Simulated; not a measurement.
# NbSi7O16: results and run times by method

The system is a supercell of composition NbSi7O16 with a charge of +1 per cell. A run at the HSE06 level (24 atoms, 1×1×1 shifted k mesh) finished in 9.8 s, on 8 threads of an Arm Neoverse V2, building on an earlier run.

Cell: 24 atoms, edges of 8.726, 8.726 and 7.186 Å, angles of 65.7°, 65.7° and 48.6°, 15.27 Å³ per atom. Single points with forces, run with an electronic-structure code. Settings: a 1×1×1 shifted k mesh; no spin polarisation. Hardware for each run: 8 threads of an Arm Neoverse V2.

| Method | Basis | Gap (eV) | Largest force (eV/Å) | Wall time | Notes |
| --- | --- | --- | --- | --- | --- |
| PBE | PAW (an earlier set), 550 eV | 4.27 | 0.033 | 2.0 s |  |
| r²SCAN | PAW (an earlier set), 500 eV | 4.75 | 0.373 | 2.9 s |  |
| HSE06 | PAW (an earlier set), 420 eV | 5.96 | 0.474 | 9.8 s | started from an earlier run; also populations and analysis of states |

No ratio to PBE is drawn for r²SCAN or HSE06, since the runs differ in settings.

The HSE06 run was launched with `dft run input.yaml --threads 8 --pin off --max-ram 18841MiB --backend cpu --events-out ev --progress --plain --runs-dir out`.

Times are wall-clock times, each measured once on a shared host, where other jobs can slow it. The program was a development build of December 2026, and later builds may differ in speed. Gaps lie between the cell's highest filled and lowest empty level on the k mesh. The 1×1×1 mesh is coarse, and a denser one would cost more. Results belong to these settings; their convergence is not shown here.
